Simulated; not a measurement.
CH3AlCl: results and run times by method

CH3AlCl has 6 atoms, and is taken here as neutral and with spin multiplicity 2. A run at the CCSD(T)/def2-TZVPP level (157 basis functions) needed 50 s, on 2 threads of an Intel Xeon Platinum 8488C (Sapphire Rapids). Every run below took under a minute.

Neighbour distances: Al–C 1.97 Å, Cl–H 1.28 Å, C–H 1.09 Å. No bond of normal length joins CH2Al and HCl, which come within 3.15 Å. Single points, run with an electronic-structure code. Settings: def2-TZVPP (157 functions); unrestricted. Hardware for each run: 2 threads of an Intel Xeon Platinum 8488C (Sapphire Rapids).

Method     Energy (hartree)  Correlation energy (hartree)  Wall time  Notes
PBE-D4     −742.10451        –                             3.1 s
r²SCAN-D4  −742.39833        –                             6.0 s
B3LYP-D4   −742.53568        –                             3.6 s
PBE0-D4    −742.16988        –                             4.2 s
ωB97M-V    −742.41992        –                             8.5 s
CCSD(T)    −741.47020        −0.47253                      50 s       11 frozen orbitals

No ratio to PBE-D4 is drawn for the higher levels, because of different settings or searches for a lower state.

The CCSD(T) run was launched with:
    dft run in.yaml --threads 2 --pin off --events-out ev --progress --plain --max-ram 4352MiB

Each time is the wall time of a single run on a shared host, where other jobs can slow it. The times of the program are those of a development build of December 2026. Unless noted, its times include a search for a lower state from other starts. The results hold for the settings shown, and need not be converged.
